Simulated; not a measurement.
The cost of calculations on BSi2H4F

BSi2H4F (SMILES B[Si]#[SiH].F) has 8 atoms, and is taken here as neutral and with spin multiplicity 1. A run at the r²SCAN-D4/def2-SVP level (84 basis functions) needed 1.1 s, on 2 threads of an Arm Neoverse V2. Every run below took under ten seconds.

Neighbour distances include: Si–Si 2.22 Å, B–Si 1.87 Å, Si–H 1.52 Å, F–H 0.99 Å. No bond of normal length joins BSi2H3 and HF, which come within 1.74 Å. Single points, computed with an electronic-structure code. Each one ran with 2 threads of an Arm Neoverse V2.

Method     Basis                    Energy (hartree)  Wall time  Notes
r²SCAN-D4  def2-SVP (84 functions)  −705.53340        1.1 s      no search from other starts
HF         STO-3G (32 functions)    −695.69667        0.08 s

No cost ratio is given, since the runs differ in settings.

The r²SCAN-D4/def2-SVP run was launched with:
    dft run input.yaml --threads 2 --pin off --max-ram 4350MiB --events-out events.jsonl --progress --plain --runs-dir runs

Each time is the wall time of a single run on a shared host, where other jobs can slow it. The times of the program are those of a development build of December 2026. Unless noted, its times include a search for a lower state from other starts. The results hold for the settings shown, and need not be converged.
